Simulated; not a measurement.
# C3H10Si2: results and run times by method

C3H10Si2 has 15 atoms, and is taken here as neutral and with spin multiplicity 1. A run at the CCSD(T)/def2-TZVPP level (317 basis functions) needed 4.0 min, on 4 threads of an Intel Xeon 6975P-C (Granite Rapids).

Neighbour distances: Si–Si 2.53 Å, Si–C 1.83 to 1.96 Å, Si–H 1.53 to 1.77 Å, C–H 1.09 Å. Single points, computed with an electronic-structure code. Each run used 4 threads of an Intel Xeon 6975P-C (Granite Rapids).

| Method | Basis | Energy (hartree) | Correlation energy (hartree) | HOMO–LUMO gap (eV) | Dipole (D) | Wall time | Notes |
| --- | --- | --- | --- | --- | --- | --- | --- |
| BLYP-D4 | def2-TZVPP (317 functions) | −699.30594 | – | 3.50 | – | 1.7 s |  |
| revPBE-D4 | def2-TZVPP (317 functions) | −699.24720 | – | 3.52 | – | 1.8 s |  |
| B97M-V | def2-TZVPP (317 functions) | −699.22987 | – | 3.92 | – | 7.0 s |  |
| r²SCAN-D4 | def2-TZVPP (317 functions) | −699.24035 | – | 3.84 | 3.21 | 3.6 s | also forces |
| HSE06-D4 | def2-TZVPP (317 functions) | −698.96217 | – | 4.52 | – | 2.9 s |  |
| PBE0-D4 | def2-TZVPP (317 functions) | −698.98402 | – | 5.28 | – | 2.6 s |  |
| r²SCAN0-D4 | def2-TZVPP (317 functions) | −699.22461 | – | 5.50 | – | 3.6 s |  |
| PBE-QIDH | def2-TZVPP (317 functions) | −698.78369 | – | – | – | 5.5 s | 13 frozen orbitals |
| MP2 | def2-QZVPP (611 functions) | −698.17448 | −0.82895 | – | – | 24 s | 13 frozen orbitals |
| RPA@PBE | def2-TZVPP (317 functions) | −698.63556 | −1.37257 | – | – | 5.5 s | 13 frozen orbitals |
| CCSD(T) | def2-TZVPP (317 functions) | −698.20236 | −0.88008 | – | – | 4.0 min | 13 frozen orbitals |

With matching settings and hardware, PBE-QIDH/def2-TZVPP took about 3.2 times as long as BLYP-D4/def2-TZVPP, RPA@PBE/def2-TZVPP about 3.2 times and CCSD(T)/def2-TZVPP about 140 times. No ratio to BLYP-D4/def2-TZVPP is drawn for r²SCAN-D4/def2-TZVPP or MP2/def2-QZVPP, since the runs differ in settings.

The CCSD(T)/def2-TZVPP run was launched with `dft run in.yaml --threads 4 --pin off --events-out ev --progress --plain --max-ram 10444MiB`.

Each time is the wall time of a single run on a host shared with other jobs, which makes it rough. The program was a development build of December 2026, and later builds may differ in speed. Unless noted, its times include a search for a lower state from other starts. Results belong to these settings; their convergence is not shown here.
